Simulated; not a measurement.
# C5H3ClOS: results and run times by method

C5H3ClOS (SMILES O=Cc1ccsc1Cl) has 11 atoms, and is taken here as neutral and with spin multiplicity 1. A run at the CCSD(T)/def2-SVP level (135 basis functions) finished in 70 s, on 2 threads of an Intel Xeon at 2.5 GHz (Skylake/Cascade Lake).

Neighbour distances include: C–Cl 1.71 Å, C–S 1.73 Å, C–O 1.21 Å, C–C 1.37 to 1.47 Å. Single points, run with an electronic-structure code. Each one ran with 2 threads of an Intel Xeon at 2.5 GHz (Skylake/Cascade Lake).

| Method | Basis | Energy (hartree) | Correlation energy (hartree) | Wall time | Notes |
| --- | --- | --- | --- | --- | --- |
| MP2 | def2-TZVPP (312 functions) | −1124.44212 | −1.37253 | 43 s | 16 frozen orbitals |
| CCSD(T) | def2-SVP (135 functions) | −1123.64589 | −1.18022 | 70 s | 16 frozen orbitals |

No ratio is drawn from the two times, since the runs differ in settings.

Another geometry was used too. Neighbour distances include: C–Cl 1.70 Å, C–S 1.73 Å, C–O 1.20 Å, C–C 1.35 to 1.46 Å. Single point, run with an electronic-structure code. Settings: def2-SVP (135 functions); no search from other starts. r²SCAN-D4 took 6.6 s on 2 threads of an Intel Xeon at 2.5 GHz (Skylake/Cascade Lake). Result: energy −1125.26280 hartree, HOMO–LUMO gap 3.56 eV.

The CCSD(T)/def2-SVP run was launched with `dft run input.yaml --threads 2 --pin off --max-ram 5220MiB --events-out events.jsonl --progress --plain --runs-dir runs`.

Times are wall-clock times, each measured once on a shared host, where other jobs can slow it. The program was a development build of December 2026, and later builds may differ in speed. Unless noted, its times include a search for a lower state from other starts. The results hold for the settings shown, and need not be converged.
